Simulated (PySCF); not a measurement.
# How long does PBE0 take for C6H8F2O?

C6H8F2O (SMILES CC1CCC(F)=C(F)O1) has 17 atoms, and is taken here as neutral and with spin multiplicity 1. An NMR calculation at the PBE0/pcSseg-1 level (193 basis functions) finished in 27 s in PySCF, on 1 thread of an Arm Neoverse V2. Every run below took under a minute.

Neighbour distances: C–F 1.34 to 1.36 Å, C–O 1.34 to 1.43 Å, C–C 1.33 to 1.53 Å, C–H 1.09 to 1.10 Å. NMR calculations, computed with PySCF 2.14.0 (with in-house routines). Settings: density fitting. Each one ran with 1 thread of an Arm Neoverse V2.

| Method | Basis | Mean C shielding (ppm) | Mean H shielding (ppm) | HOMO–LUMO gap (eV) | Wall time | Notes |
| --- | --- | --- | --- | --- | --- | --- |
| B97-2 | pcSseg-1 (193 functions) | 111.4 | 29.77 | 7.02 | 30 s |  |
| LC-ωPBE | 3-21G (97 functions) | 147.5 | 31.18 | 12.47 | 14 s |  |
| PBE0 | pcSseg-1 (193 functions) | 111.4 | 29.67 | 7.29 | 27 s | also field gradients |

No ratio to B97-2/pcSseg-1 is drawn for LC-ωPBE/3-21G or PBE0/pcSseg-1, since the runs differ in settings.

Each time is the wall time of a single run on a host shared with other jobs, which makes it rough. The results hold for the settings shown, and need not be converged.
